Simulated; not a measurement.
# How long does CCSD(T) take for CH6GeSSi?

CH6GeSSi (SMILES [SiH3][C](=S)[GeH3]) has 10 atoms, and is taken here as neutral and with spin multiplicity 1. A run at the CCSD(T)/def2-TZVPP level (247 basis functions) took 2.8 min, on 4 threads of an Arm Neoverse V1. Every run below took under five minutes.

Neighbour distances include: Ge–C 1.98 Å, C–S 1.62 Å, Si–C 1.89 Å, Ge–H 1.53 to 1.54 Å. Single points, computed with an electronic-structure code. Each run used 4 threads of an Arm Neoverse V1.

| Method | Basis | Energy (hartree) | Correlation energy (hartree) | HOMO–LUMO gap (eV) | Dipole (D) | Wall time | Notes |
| --- | --- | --- | --- | --- | --- | --- | --- |
| PBE-D4 | def2-TZVPP (247 functions) | −2805.69909 | – | 1.20 | 1.17 | 3.1 s | also forces |
| r²SCAN-D4 | def2-TZVPP (247 functions) | −2806.30122 | – | 1.43 | 1.31 | 7.0 s | also forces |
| B3LYP-D4 | def2-TZVPP (247 functions) | −2806.49609 | – | 2.83 | 1.29 | 6.0 s | also forces |
| PBE0-D4 | def2-TZVPP (247 functions) | −2805.81862 | – | 3.20 | – | 4.0 s |  |
| ωB97X-V | def2-TZVPP (247 functions) | −2806.08009 | – | 7.66 | – | 10 s |  |
| B2PLYP | def2-TZVPP (247 functions) | −2805.73353 | – | – | – | 8.0 s | 20 frozen orbitals |
| MP2 | def2-QZVPP (466 functions) | −2804.26385 | −1.01876 | – | – | 29 s | 20 frozen orbitals |
| CCSD(T) | def2-TZVPP (247 functions) | −2803.98577 | −0.80478 | – | – | 2.8 min | 20 frozen orbitals |

With matching settings and hardware, r²SCAN-D4/def2-TZVPP took about 2.3 times as long as PBE-D4/def2-TZVPP, and B3LYP-D4/def2-TZVPP about 1.9 times. No ratio to PBE-D4/def2-TZVPP is drawn for the other higher levels, since the runs differ in settings.

The CCSD(T)/def2-TZVPP run was launched with `dft run in.yaml --threads 4 --pin off --events-out ev --progress --plain --max-ram 10444MiB`.

Each time is the wall time of a single run on a host shared with other jobs, which makes it rough. The times of the program are those of a development build of December 2026. Unless noted, its times include a search for a lower state from other starts. The results hold for the settings shown, and need not be converged.
